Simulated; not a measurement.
# What r²SCAN and CCSD(T) cost for CH6GeN

CH6GeN (SMILES C[NH][GeH2]) has 9 atoms, and is taken here as neutral and with spin multiplicity 2. A run at the CCSD(T)/def2-SVP level (90 basis functions) finished in 29 s, on 2 threads of an Arm Neoverse N1.

Neighbour distances include: Ge–N 1.86 Å, C–N 1.45 Å, Ge–H 1.56 Å, N–H 1.02 Å. Single points, run with an electronic-structure code. Settings: unrestricted. Each one ran with 2 threads of an Arm Neoverse N1.
- PBE0 (def2-TZVPD, 182 functions; also forces): 12 s; energy −2173.08582 hartree, dipole 1.37 D
- MP2 (def2-TZVPP, 194 functions; 11 frozen orbitals): 8.1 s; energy −2171.81241 hartree, correlation energy −0.63504 hartree
- CCSD(T) (def2-SVP, 90 functions; 11 frozen orbitals): 29 s; energy −2171.38795 hartree, correlation energy −0.58547 hartree

No ratio to PBE0/def2-TZVPD is drawn for MP2/def2-TZVPP or CCSD(T)/def2-SVP, since the runs differ in settings.

Another geometry was used too. Neighbour distances include: Ge–N 1.85 Å, C–N 1.44 Å, Ge–H 1.57 Å, N–H 1.01 Å. Single point, computed with an electronic-structure code. Settings: def2-SVP (90 functions); unrestricted; no search from other starts. r²SCAN-D4 took 5.1 s on 2 threads of an Arm Neoverse N1. Result: energy −2173.02575 hartree.

The CCSD(T)/def2-SVP run was launched with `dft run input.yaml --threads 2 --pin off --max-ram 4350MiB --events-out events.jsonl --progress --plain --runs-dir runs`.

Times are wall-clock times, each measured once on a host shared with other jobs, which makes it rough. The times of the program are those of a development build of December 2026. Unless noted, its times include a search for a lower state from other starts. The results hold for the settings shown, and need not be converged.
